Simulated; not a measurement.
What PBEsol and r²SCAN cost for CuAlBr4

The system is a crystal of composition CuAlBr4. A relaxation of cell and atoms at the r²SCAN+rVV10 level (6 atoms, 6×6×4 k mesh) finished in 2.8 min, on 2 threads of an Intel Xeon Platinum 8488C (Sapphire Rapids). Every run below took under ten minutes.

Starting cell: 6 atoms, space group C2/m, edges of 7.387, 7.387 and 6.473 Å, angles of 116.1°, 116.1° and 28.8°, 25.23 Å³ per atom. Relaxation of cell and atoms, run with an electronic-structure code. Settings: plane waves to 500 eV with PAW; a 6×6×4 k mesh; no spin polarisation. r²SCAN+rVV10 took 2.8 min on 2 threads of an Intel Xeon Platinum 8488C (Sapphire Rapids). Result: relaxed volume 24.32 Å³/atom, gap 1.53 eV.

Starting cell: 6 atoms, space group P1, edges of 7.465, 7.514 and 6.504 Å, angles of 117.1°, 117.1° and 28°, 25.20 Å³ per atom. Relaxation of cell and atoms, computed with an electronic-structure code. Settings: plane waves to 420 eV with PAW; a 6×6×4 k mesh; no spin polarisation. PBEsol took 6.6 min on 2 threads of an Intel Xeon Platinum 8488C (Sapphire Rapids). Result: relaxed volume 26.95 Å³/atom, gap 1.32 eV.

The r²SCAN+rVV10 run was launched with:
    dft run input.yaml --threads 2 --pin off --max-ram 2211MiB --backend cpu --events-out ev --progress --plain --runs-dir out

Each time is the wall time of a single run on a shared host, where other jobs can slow it. The times of the program are those of a development build of December 2026. Gaps are read on the k mesh, which can miss the band edges. The results hold for the settings shown, and need not be converged.
